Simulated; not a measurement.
# The cost of calculations on W18Se36F

The system is a supercell of composition W18Se36F with a charge of −1 per cell. A run at the HSE06 level (55 atoms, 1×1×1 shifted k mesh) needed 42 s, on one NVIDIA H100 GPU and 2 threads of an AMD EPYC 7R13 (Zen 3). Every run below took under a minute.

Cell: 55 atoms, edges of 9.750, 9.750 and 12.826 Å, angles of 90°, 90° and 120°, 19.20 Å³ per atom. Single points with forces, run with an electronic-structure code. Settings: a 1×1×1 shifted k mesh; no spin polarisation. Each one ran with one NVIDIA H100 GPU and 2 threads of an AMD EPYC 7R13 (Zen 3).

| Method | Basis | Gap (eV) | Largest force (eV/Å) | Wall time |
| --- | --- | --- | --- | --- |
| LDA | PAW (an earlier set), 420 eV | 1.54 | 0.511 | 4.8 s |
| PBEsol | PAW (an earlier set), 420 eV | 1.55 | 0.288 | 3.5 s |
| r²SCAN | PAW (an earlier set), 500 eV | 1.75 | 0.395 | 6.5 s |
| HSE06 | PAW (an earlier set), 420 eV | 2.17 | 0.563 | 42 s |

No ratio to LDA is drawn for r²SCAN or HSE06, because of different settings or a GPU on a shared host. From LDA to HSE06 the gap goes from 1.54 to 2.17 eV.

Each time is the wall time of a single run on a host shared with other jobs, which makes it rough. Other jobs may have used the GPU too. The times of the program are those of a development build of December 2026. Gaps lie between the cell's highest filled and lowest empty level on the k mesh. The 1×1×1 mesh is coarse, and a denser one would cost more. Results belong to these settings; their convergence is not shown here.
